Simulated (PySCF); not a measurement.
# C7H14Ge at 2 levels of theory: results, times and hardware

C7H14Ge (SMILES [GeH3][CH]1CC1C1CCC1) has 22 atoms, and is taken here as neutral and with spin multiplicity 1. An NMR calculation at the PBE0/pcSseg-1 level (230 basis functions) finished in 87 s in PySCF, on 1 thread of an Arm Neoverse N1.

Neighbour distances: Ge–C 1.94 Å, C–C 1.50 to 1.54 Å, Ge–H 1.54 Å, C–H 1.09 to 1.10 Å. NMR calculations, computed with PySCF 2.14.0 (with in-house routines). Settings: pcSseg-1 (230 functions); density fitting. Each one ran with 1 thread of an Arm Neoverse N1.

| Method | Mean C shielding (ppm) | Mean H shielding (ppm) | HOMO–LUMO gap (eV) | Wall time | Notes |
| --- | --- | --- | --- | --- | --- |
| PBE0 | 161.7 | 29.46 | 8.83 | 87 s | also field gradients |
| ωB97X-D | 162.6 | 29.61 | 12.40 | 1.9 min |  |

No cost ratio is given, since the runs differ in settings.

Times are wall-clock times, each measured once on a shared host, where other jobs can slow it. Results belong to these settings; their convergence is not shown here.
